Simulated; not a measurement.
# Re6 at 7 levels of theory: results, times and hardware

Re6 has 6 atoms, and is taken here with a charge of +1 and with spin multiplicity 2. A run at the RPA@PBE/def2-TZVP level (240 basis functions) took 17 s, on 4 threads of an AMD EPYC 9R45 (Zen 5), building on an earlier run. Every run below took under a minute.

Neighbour distances: Re–Re 2.29 to 3.61 Å. Single points, computed with an electronic-structure code. Settings: def2-TZVP (240 functions); unrestricted; no search from other starts; core potential; started from an earlier run. Each one ran with 4 threads of an AMD EPYC 9R45 (Zen 5).

| Method | Energy (hartree) | Correlation energy (hartree) | Wall time | Notes |
| --- | --- | --- | --- | --- |
| PBE-D4 | −469.88432 | – | 16 s | also forces |
| revPBE-D4 | −470.08251 | – | 15 s |  |
| B97M-V | −469.38691 | – | 30 s |  |
| r²SCAN-D4 | −469.75554 | – | 30 s |  |
| PBE0-D4 | −469.40906 | – | 43 s |  |
| MP2 | −467.12156 | −2.37346 | 11 s | no frozen orbitals |
| RPA@PBE | −467.91365 | −3.70785 | 17 s | no frozen orbitals |

No ratio to PBE-D4 is drawn for the higher levels, since the runs differ in settings. ⟨S²⟩ of the unrestricted determinant reaches 10.47, against 0.75 for a pure spin state.

The RPA@PBE run was launched with `dft run in.yaml --threads 4 --pin off --events-out ev --progress --plain --max-ram 4787MiB`.

Times are wall-clock times, each measured once on a shared host, where other jobs can slow it. The program was a development build of December 2026, and later builds may differ in speed. Results belong to these settings; their convergence is not shown here.
